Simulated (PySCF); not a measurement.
C6H12Se: results and run times by method

C6H12Se (SMILES CCCCC(C)=[Se]) has 19 atoms, and is taken here as neutral and with spin multiplicity 1. A TDDFT calculation at the B3LYP/def2-SVPD level (257 basis functions) needed 2.2 min in PySCF, on 1 thread of an Intel Xeon at 2.5 GHz. Every run below took under five minutes.

Neighbour distances: C–Se 1.77 Å, C–C 1.50 to 1.52 Å, C–H 1.10 to 1.11 Å. TDDFT calculation with polarisability, computed with PySCF 2.14.0 (with in-house routines). Settings: def2-SVPD (257 functions); density fitting; continuum solvent, chloroform. B3LYP (6 singlets) took 2.2 min on 1 thread of an Intel Xeon at 2.5 GHz. Result: lowest singlet excitation 2.27 eV, HOMO–LUMO gap 3.54 eV.

The geometry is the same as above. NMR calculation with field gradients and a triplet excitation, computed with PySCF 2.14.0 (with in-house routines). Settings: pcSseg-1 (203 functions); density fitting; continuum solvent, chloroform. PBE0 took 1.7 min on 1 thread of an Intel Xeon at 2.5 GHz. Result: mean C shielding 102.8 ppm, mean H shielding 29.13 ppm, HOMO–LUMO gap 4.01 eV.

Each time is the wall time of a single run on a shared host, where other jobs can slow it. Results belong to these settings; their convergence is not shown here.
